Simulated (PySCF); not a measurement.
# C2H8BrGeO2 at 2 levels of theory: results, times and hardware

C2H8BrGeO2 has 14 atoms, and is taken here with a charge of −1 and with spin multiplicity 1. A run at the ωB97X-D3(BJ)/ma-def2-SVP level (184 basis functions) finished in 17 s in PySCF, on 1 thread of an Arm Neoverse V1. Every run below took under a minute.

Neighbour distances include: Ge–Br 2.90 Å, Ge–O 1.79 to 1.86 Å, C–O 1.38 to 1.39 Å, Ge–H 1.54 Å. Single points, computed with PySCF 2.14.0 (with in-house routines). Settings: density fitting. Hardware for each run: 1 thread of an Arm Neoverse V1.
- M06 (def2-SV(P), 136 functions; continuum solvent, chloroform): 12 s; energy −4881.74917 hartree, HOMO–LUMO gap 7.22 eV
- ωB97X-D3(BJ) (ma-def2-SVP, 184 functions): 17 s; energy −4881.95949 hartree, HOMO–LUMO gap 9.05 eV

No ratio is drawn from the two times, since the runs differ in settings.

Times are wall-clock times, each measured once on a shared host, where other jobs can slow it. Results belong to these settings; their convergence is not shown here.
